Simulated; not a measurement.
# Cu2F: results and run times by method

Cu2F has 3 atoms, and is taken here with a charge of −1 and with spin multiplicity 3, which need not be its ground state. A run at the PBE0-D4/def2-TZVPD level (136 basis functions) took 4.2 s, on 4 threads of an Arm Neoverse V1. Every run below took under ten seconds.

Neighbour distances: Cu–Cu 2.33 Å, Cu–F 1.93 Å. Single points, run with an electronic-structure code. Settings: def2-TZVPD (136 functions); unrestricted; no search from other starts. Hardware for each run: 4 threads of an Arm Neoverse V1.

| Method | Energy (hartree) | Wall time | Notes |
| --- | --- | --- | --- |
| PBE-D4 | −3380.41010 | 2.4 s | started from an earlier run |
| r²SCAN-D4 | −3380.91913 | 6.0 s | started from an earlier run |
| PBE0-D4 | −3380.38919 | 4.2 s |  |

No ratio to PBE-D4 is drawn for r²SCAN-D4 or PBE0-D4, because of different settings or a start from an earlier run. The highest filled level lies above zero in at least one run, where the extra charge is then held only by the finite basis.

The PBE0-D4 run was launched with `dft run in.yaml --threads 4 --pin off --events-out ev --progress --plain --max-ram 3916MiB`.

Times are wall-clock times, each measured once on a host shared with other jobs, which makes it rough. The times of the program are those of a development build of December 2026. Results belong to these settings; their convergence is not shown here.
